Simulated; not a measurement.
# The cost of calculations on WSe3

The system is a crystal of composition WSe3. A run at the r²SCAN level (8 atoms, 6×6×6 k mesh) took 38 s, on 1 thread of an Intel Xeon Platinum 8488C (Sapphire Rapids). Every run below took under five minutes.

Cell: 8 atoms, space group P6_3/mcm, edges of 6.410, 6.410 and 5.710 Å, angles of 90°, 90° and 120°, 25.40 Å³ per atom. Single points with forces and stress, computed with an electronic-structure code. Settings: a 6×6×6 k mesh; no spin polarisation. Each run used 1 thread of an Intel Xeon Platinum 8488C (Sapphire Rapids).
- PBE (plane waves to 420 eV with PAW; also bands on a path, DOS, Bader charges, populations and fields on a grid): 3.0 min; no gap, pressure 0.0 GPa, largest force 0.001 eV/Å
- r²SCAN (plane waves to 500 eV with PAW): 38 s; no gap, pressure −1.6 GPa, largest force 0.295 eV/Å

No ratio is drawn from the two times, since the runs differ in settings.

The r²SCAN run was launched with `dft run input.yaml --threads 1 --pin off --max-ram 2560MiB --backend cpu --events-out ev --progress --plain --runs-dir out`.

Each time is the wall time of a single run on a host shared with other jobs, which makes it rough. The program was a development build of December 2026, and later builds may differ in speed. The results hold for the settings shown, and need not be converged.
